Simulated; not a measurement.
# C3HNNa: results and run times by method

C3HNNa has 6 atoms, and is taken here as neutral and with spin multiplicity 2. A run at the r²SCAN-D4/def2-SVP level (76 basis functions) took 2.6 s, on 2 threads of an Arm Neoverse V1. Every run below took under ten seconds.

Neighbour distances include: Na–N 2.20 Å, Na–C 2.31 Å, C–N 1.20 Å, C–C 1.32 to 1.54 Å. Single points, computed with an electronic-structure code. Settings: unrestricted. Each run used 2 threads of an Arm Neoverse V1.
- r²SCAN-D4 (def2-SVP, 76 functions; no search from other starts): 2.6 s; energy −331.51644 hartree
- HF (STO-3G, 30 functions): 0.24 s; energy −326.22546 hartree

No cost ratio is given, since the runs differ in settings.

The r²SCAN-D4/def2-SVP run was launched with `dft run input.yaml --threads 2 --pin off --max-ram 4350MiB --events-out events.jsonl --progress --plain --runs-dir runs`.

Each time is the wall time of a single run on a shared host, where other jobs can slow it. The times of the program are those of a development build of December 2026. Unless noted, its times include a search for a lower state from other starts. The results hold for the settings shown, and need not be converged.
